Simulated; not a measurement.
# KInSiH4OCl: results and run times by method

KInSiH4OCl has 9 atoms, and is taken here with a charge of +1 and with spin multiplicity 1. A run at the r²SCAN-D4/def2-SVP level (120 basis functions) needed 3.6 s, on 2 threads of an Arm Neoverse V2. Every run below took under ten seconds.

Neighbour distances include: K–In 3.32 Å, In–Cl 2.33 Å, In–O 2.57 Å, Si–O 1.66 Å. Single points, computed with an electronic-structure code. Each run used 2 threads of an Arm Neoverse V2.

| Method | Basis | Energy (hartree) | Wall time | Notes |
| --- | --- | --- | --- | --- |
| r²SCAN-D4 | def2-SVP (120 functions) | −1616.89578 | 3.6 s | no search from other starts; core potential |
| HF | STO-3G (67 functions) | −7092.38869 | 0.62 s |  |

No cost ratio is given, since the runs differ in settings.

The r²SCAN-D4/def2-SVP run was launched with `dft run input.yaml --threads 2 --pin off --max-ram 4350MiB --events-out events.jsonl --progress --plain --runs-dir runs`.

Times are wall-clock times, each measured once on a shared host, where other jobs can slow it. The times of the program are those of a development build of December 2026. Unless noted, its times include a search for a lower state from other starts. The results hold for the settings shown, and need not be converged.
